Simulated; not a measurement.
# Timings for C3H3CaLi: HF and r²SCAN

C3H3CaLi has 8 atoms, and is taken here as neutral and with spin multiplicity 1. A run at the r²SCAN-D4/def2-SVP level (90 basis functions) finished in 1.2 s, on 2 threads of an Intel Xeon Platinum 8488C (Sapphire Rapids). Every run below took under ten seconds.

Neighbour distances include: Ca–C 2.34 to 2.65 Å, C–C 1.25 to 1.45 Å, Li–C 1.86 to 2.24 Å, Ca–H 1.75 Å. Single points, computed with an electronic-structure code. Each one ran with 2 threads of an Intel Xeon Platinum 8488C (Sapphire Rapids).

| Method | Basis | Energy (hartree) | Wall time | Notes |
| --- | --- | --- | --- | --- |
| r²SCAN-D4 | def2-SVP (90 functions) | −800.84440 | 1.2 s | no search from other starts |
| HF | STO-3G (36 functions) | −791.06651 | 0.16 s |  |

No ratio is drawn from the two times, since the runs differ in settings.

The r²SCAN-D4/def2-SVP run was launched with `dft run input.yaml --threads 2 --pin off --max-ram 4350MiB --events-out events.jsonl --progress --plain --runs-dir runs`.

Each time is the wall time of a single run on a host shared with other jobs, which makes it rough. The times of the program are those of a development build of December 2026. Unless noted, its times include a search for a lower state from other starts. Results belong to these settings; their convergence is not shown here.
